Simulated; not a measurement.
# What r²SCAN and CCSD(T) cost for CuGeNH2O

CuGeNH2O has 6 atoms, and is taken here as neutral and with spin multiplicity 1. A run at the CCSD(T)/def2-SVP level (101 basis functions) finished in 14 s, on 2 threads of an Arm Neoverse V2.

Neighbour distances include: Cu–Ge 2.42 Å, Ge–N 1.73 Å, Cu–O 1.76 Å, Cu–N 1.86 Å. Single points, run with an electronic-structure code. Hardware for each run: 2 threads of an Arm Neoverse V2.

| Method | Basis | Energy (hartree) | Correlation energy (hartree) | Wall time | Notes |
| --- | --- | --- | --- | --- | --- |
| MP2 | def2-TZVPP (202 functions) | −3846.43168 | −1.62012 | 7.8 s | 16 frozen orbitals |
| CCSD(T) | def2-SVP (101 functions) | −3845.15448 | −1.00827 | 14 s | 16 frozen orbitals |

No ratio is drawn from the two times, since the runs differ in settings.

Another geometry was used too. Neighbour distances include: Cu–Ge 2.43 Å, Ge–N 1.68 Å, Cu–O 1.70 Å, Cu–N 1.77 Å. Single point, computed with an electronic-structure code. Settings: def2-SVP (101 functions); no search from other starts. r²SCAN-D4 took 1.7 s on 2 threads of an Arm Neoverse V2. Result: energy −3848.03694 hartree.

The CCSD(T)/def2-SVP run was launched with `dft run input.yaml --threads 2 --pin off --max-ram 4350MiB --events-out events.jsonl --progress --plain --runs-dir runs`.

Each time is the wall time of a single run on a shared host, where other jobs can slow it. The times of the program are those of a development build of December 2026. Unless noted, its times include a search for a lower state from other starts. Results belong to these settings; their convergence is not shown here.
